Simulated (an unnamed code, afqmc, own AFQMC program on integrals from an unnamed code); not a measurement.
# The cost of calculations on C2H7NSn

C2H7NSn has 11 atoms, and is taken here as neutral and with spin multiplicity 3, which need not be its ground state. A run at the CCSD(T)/def2-TZVPP level (241 basis functions) finished in 29 s in the unnamed code, on one NVIDIA H100 GPU and 1 thread of an AMD EPYC 7R13 (Zen 3).

Neighbour distances: Sn–N 2.18 Å, C–N 1.43 Å, Sn–H 1.77 Å, C–H 1.10 to 1.11 Å. Single points, run with the unnamed code. Settings: unrestricted; core potential. Each run used one NVIDIA H100 GPU and 1 thread of an AMD EPYC 7R13 (Zen 3).

| Method | Basis | Energy (hartree) | Correlation energy (hartree) | Wall time | Notes |
| --- | --- | --- | --- | --- | --- |
| PBE | def2-TZVP (185 functions) | −349.26930 | – | 8.0 s |  |
| r²SCAN | def2-TZVP (185 functions) | −349.45198 | – | 7.5 s |  |
| B3LYP | def2-TZVP (185 functions) | −349.53248 | – | 5.5 s |  |
| PBE0 | def2-TZVP (185 functions) | −349.29009 | – | 8.5 s |  |
| ωB97M-V | def2-TZVP (185 functions) | −349.31721 | – | 17 s |  |
| B2PLYP | def2-TZVP (185 functions) | −349.03578 | – | 8.5 s | 12 frozen orbitals |
| MP2 | def2-QZVPP (463 functions) | −348.26311 | −0.65480 | 16 s | 12 frozen orbitals |
| CCSD(T) | def2-TZVPP (241 functions) | −348.30176 | −0.70150 | 29 s | 12 frozen orbitals |

No ratio to PBE/def2-TZVP is drawn for the higher levels, because of different settings or searches for a lower state. The T1 diagnostic reaches 0.051, so coupled cluster is less dependable here than usual.

The geometry is the same as above. Single point, run with afqmc (an in-house AFQMC program). Settings: def2-SVP (103 functions); unrestricted; 24 correlated electrons; integrals made beforehand. AFQMC/HF (phaseless, with the HF trial state; statistical error 2.70 millihartree) result: energy −348.02345 hartree.

The CCSD(T)/def2-TZVPP run was launched with `dft run in.yaml --threads 1 --pin off --events-out ev --progress --plain --max-ram 16896MiB --backend cuda --devices 0, --max-vram 18GiB`.

Each time is the wall time of a single run on a host shared with other jobs, which makes it rough. Other jobs may have used the GPU too. The unnamed code was a development build of December 2026, and later builds may differ in speed. Unless noted, its times include a search for a lower state from other starts. The results hold for the settings shown, and need not be converged.
